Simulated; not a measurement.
# Timings for Zn3Ga5N5O3: PBEsol and r²SCAN

The system is a periodic cell of composition Zn3Ga5N5O3. A run at the r²SCAN level (96 atoms, 1×1×1 shifted k mesh) took 4.6 s, on one NVIDIA GB200 GPU and 8 threads of an Arm Neoverse V2. Every run below took under ten seconds.

Cell: 96 atoms, space group P1, edges of 9.658, 11.162 and 10.455 Å, angles of 90°, 11.74 Å³ per atom. Single point with forces, populations and analysis of states, computed with an electronic-structure code. Settings: plane waves to 500 eV with PAW; a 1×1×1 shifted k mesh; no spin polarisation; symmetry off. r²SCAN took 4.6 s on one NVIDIA GB200 GPU and 8 threads of an Arm Neoverse V2. Result: gap 1.27 eV, largest force 0.232 eV/Å.

Starting cell: 96 atoms, space group P1, edges of 9.602, 11.087 and 10.393 Å, angles of 90°, 11.53 Å³ per atom. Relaxation of the atoms and part of the cell, computed with an electronic-structure code. Further output: populations. Settings: plane waves to 420 eV with PAW; a 1×1×1 shifted k mesh; no spin polarisation; symmetry off. PBEsol took 9.7 s on one NVIDIA GB200 GPU and 8 threads of an Arm Neoverse V2. Result: relaxed volume 11.74 Å³/atom, gap 1.01 eV.

The r²SCAN run was launched with `dft run in.yaml --threads 8 --pin off --max-ram 118750MiB --runs-dir r --events-out ev --progress --plain --backend cuda --devices 0, --max-vram 170GiB`.

Times are wall-clock times, each measured once on a host shared with other jobs, which makes it rough. Other jobs may have used the GPU too. The program was a development build of December 2026, and later builds may differ in speed. Gaps are read on the k mesh, which can miss the band edges. The results hold for the settings shown, and need not be converged.
